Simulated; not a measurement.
# Timings for C5H5BO2: HF and r²SCAN

C5H5BO2 (SMILES O=CC1=C(O)C=CB1) has 13 atoms, and is taken here as neutral and with spin multiplicity 1. A run at the r²SCAN-D4/def2-SVP level (137 basis functions) needed 1.6 s, on 2 threads of an Intel Xeon 6975P-C (Granite Rapids).

Neighbour distances include: C–O 1.21 to 1.32 Å, C–C 1.33 to 1.49 Å, B–C 1.54 to 1.59 Å, O–H 0.97 Å. Single points, computed with an electronic-structure code. Each run used 2 threads of an Intel Xeon 6975P-C (Granite Rapids).

| Method | Basis | Energy (hartree) | HOMO–LUMO gap (eV) | Wall time | Notes |
| --- | --- | --- | --- | --- | --- |
| r²SCAN-D4 | def2-SVP (137 functions) | −368.29612 | 1.18 | 1.6 s | no search from other starts |
| HF | STO-3G (45 functions) | −361.89145 | – | 0.26 s |  |

No ratio is drawn from the two times, since the runs differ in settings.

The r²SCAN-D4/def2-SVP run was launched with `dft run input.yaml --threads 2 --pin off --max-ram 5220MiB --events-out events.jsonl --progress --plain --runs-dir runs`.

Each time is the wall time of a single run on a host shared with other jobs, which makes it rough. The times of the program are those of a development build of December 2026. Unless noted, its times include a search for a lower state from other starts. Results belong to these settings; their convergence is not shown here.
